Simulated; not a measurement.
# What r²SCAN and CCSD(T) cost for C6H9OP

C6H9OP (SMILES CCc1oc(C)cp1) has 17 atoms, and is taken here as neutral and with spin multiplicity 1. A run at the CCSD(T)/def2-SVP level (161 basis functions) took 79 s, on 2 threads of an Intel Xeon at 2.7 GHz. Every run below took under five minutes.

Neighbour distances: C–P 1.72 to 1.79 Å, C–O 1.36 Å, C–C 1.36 to 1.53 Å, C–H 1.09 to 1.11 Å. Single points, run with an electronic-structure code. Each one ran with 2 threads of an Intel Xeon at 2.7 GHz.
- MP2 (def2-TZVPP, 385 functions; 12 frozen orbitals): 31 s; energy −649.53051 hartree, correlation energy −1.37850 hartree
- CCSD(T) (def2-SVP, 161 functions; 12 frozen orbitals): 79 s; energy −648.92208 hartree, correlation energy −1.23228 hartree

No cost ratio is given, since the runs differ in settings.

Another geometry was used too. Neighbour distances: C–P 1.72 to 1.77 Å, C–O 1.34 to 1.35 Å, C–C 1.36 to 1.53 Å, C–H 1.07 to 1.09 Å. Single point, run with an electronic-structure code. Settings: def2-SVP (161 functions); no search from other starts. r²SCAN-D4 took 3.6 s on 2 threads of an Intel Xeon at 2.7 GHz. Result: energy −650.08644 hartree, HOMO–LUMO gap 4.23 eV.

The CCSD(T)/def2-SVP run was launched with `dft run input.yaml --threads 2 --pin off --max-ram 5220MiB --events-out events.jsonl --progress --plain --runs-dir runs`.

Times are wall-clock times, each measured once on a host shared with other jobs, which makes it rough. The times of the program are those of a development build of December 2026. Unless noted, its times include a search for a lower state from other starts. The results hold for the settings shown, and need not be converged.
